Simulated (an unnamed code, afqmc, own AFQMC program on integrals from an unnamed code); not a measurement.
# What PBE cost for AlHO

AlHO has 3 atoms, and is taken here as neutral and with spin multiplicity 3, which need not be its ground state. A run at the AFQMC/CISD/def2-TZVP level (74 basis functions) finished in afqmc, on one NVIDIA H100 GPU and 2 threads of an AMD EPYC 7R13 (Zen 3), building on an earlier run.

Neighbour distances: Al–O 1.67 Å, O–H 0.95 Å. Single points, run with the unnamed code. Settings: unrestricted.

| Method | Basis | Energy (hartree) | Correlation energy (hartree) | Wall time | Hardware | Notes |
| --- | --- | --- | --- | --- | --- | --- |
| BLYP | cc-pVDZ (37 functions) | −318.15087 | – | 1.8 s | 1 thread, AMD EPYC 7R13 (Zen 3) |  |
| PBE | cc-pVDZ (37 functions) | −317.94589 | – | 1.8 s | 1 thread, AMD EPYC 7R13 (Zen 3) |  |
| r²SCAN | cc-pVDZ (37 functions) | −318.10531 | – | 1.6 s | 1 thread, AMD EPYC 7R13 (Zen 3) |  |
| HF | cc-pVDZ (37 functions) | −317.31277 | – | 0.43 s | 1 thread, AMD EPYC 7R13 (Zen 3) |  |
| B3LYP | cc-pVDZ (37 functions) | −318.18144 | – | 0.86 s | 1 thread, AMD EPYC 7R13 (Zen 3) |  |
| PBE0 | cc-pVDZ (37 functions) | −317.97120 | – | 0.91 s | 1 thread, AMD EPYC 7R13 (Zen 3) |  |
| ωB97M-V | cc-pVDZ (37 functions) | −318.11579 | – | 2.7 s | 1 thread, AMD EPYC 7R13 (Zen 3) |  |
| B2PLYP | cc-pVDZ (37 functions) | −317.98126 | – | 1.6 s | 1 thread, AMD EPYC 7R13 (Zen 3) | 6 frozen orbitals |
| RPA@PBE | cc-pVDZ (37 functions) | −317.64255 | −0.34785 | 2.9 s | 1 thread, AMD EPYC 7R13 (Zen 3) | 6 frozen orbitals |
| CCSD(T) | cc-pVDZ (37 functions) | −317.53848 | −0.22572 | 1.9 s | 1 thread, AMD EPYC 7R13 (Zen 3) | 6 frozen orbitals |
| CCSD(T) | def2-QZVPP (157 functions) | −317.68403 | −0.31146 | 5.5 s | 1 × NVIDIA H100 + 2 threads, AMD EPYC 7R13 (Zen 3) | 6 frozen orbitals |
| CCSDT(Q) | cc-pVDZ (37 functions) | −317.53955 | −0.22678 | 8.5 s | 1 thread, AMD EPYC 7R13 (Zen 3) | 6 frozen orbitals |
| CCSDTQ | cc-pVDZ (37 functions) | −317.53947 | −0.22670 | 32 s | 1 × NVIDIA H100 + 2 threads, AMD EPYC 7R13 (Zen 3) | 6 frozen orbitals |

No ratio to PBE/cc-pVDZ is drawn for the higher levels, because of different hardware or settings or searches for a lower state. CCSDTQ/cc-pVDZ lies 0.99 millihartree below CCSD(T)/cc-pVDZ.

Another geometry was used too. Neighbour distances: Al–O 1.73 Å, O–H 0.96 Å. Single point, run with afqmc (an in-house AFQMC program). Settings: def2-TZVP (74 functions); unrestricted; 10 correlated electrons; integrals made beforehand; AFQMC/CISD (phaseless, with the CISD trial state; statistical error 0.13 millihartree). Result: energy −317.65674 hartree.

The AFQMC/CISD/def2-TZVP run was launched with `afqmc ham --method phaseless --trial cisd --walkers 3500 --populations 20 --least-time 60 --time-step 0.005 --steps-per-block 50 --equilibration-blocks 28 --max-blocks 4000 --target-error 0.00019 --factor-cut 1e-05 --start spin_pure --seed 5305 --release-times 0.24,0.51,0.99,1.62,2.4 --release-step 0.03 --release-every 3 --taylor-order 6`.

Each time is the wall time of a single run on a shared host, where other jobs can slow it. Other jobs may have used the GPU too. The times of the unnamed code are those of a development build of December 2026. Unless noted, its times include a search for a lower state from other starts. The results hold for the settings shown, and need not be converged.
